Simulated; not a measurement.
# The cost of calculations on CH2Ge2

CH2Ge2 has 5 atoms, and is taken here as neutral and with spin multiplicity 1. A run at the CCSD(T)/def2-TZVPP level (155 basis functions) took 44 s, on 2 threads of an Arm Neoverse V1. Every run below took under a minute.

Neighbour distances: Ge–Ge 2.74 Å, Ge–C 1.88 Å, Ge–H 1.80 Å, C–H 1.09 Å. Single points, computed with an electronic-structure code. Each run used 2 threads of an Arm Neoverse V1.
- PBE0 (def2-TZVPD, 163 functions; also forces): 4.8 s; energy −4192.71276 hartree, HOMO–LUMO gap 4.67 eV, dipole 0.31 D
- CCSD(T) (def2-TZVPP, 155 functions; 19 frozen orbitals): 44 s; energy −4190.39744 hartree, correlation energy −0.67503 hartree

No cost ratio is given, since the runs differ in settings.

The CCSD(T)/def2-TZVPP run was launched with `dft run input.yaml --threads 2 --pin off --max-ram 4350MiB --events-out events.jsonl --progress --plain --runs-dir runs`.

Times are wall-clock times, each measured once on a host shared with other jobs, which makes it rough. The program was a development build of December 2026, and later builds may differ in speed. Unless noted, its times include a search for a lower state from other starts. The results hold for the settings shown, and need not be converged.
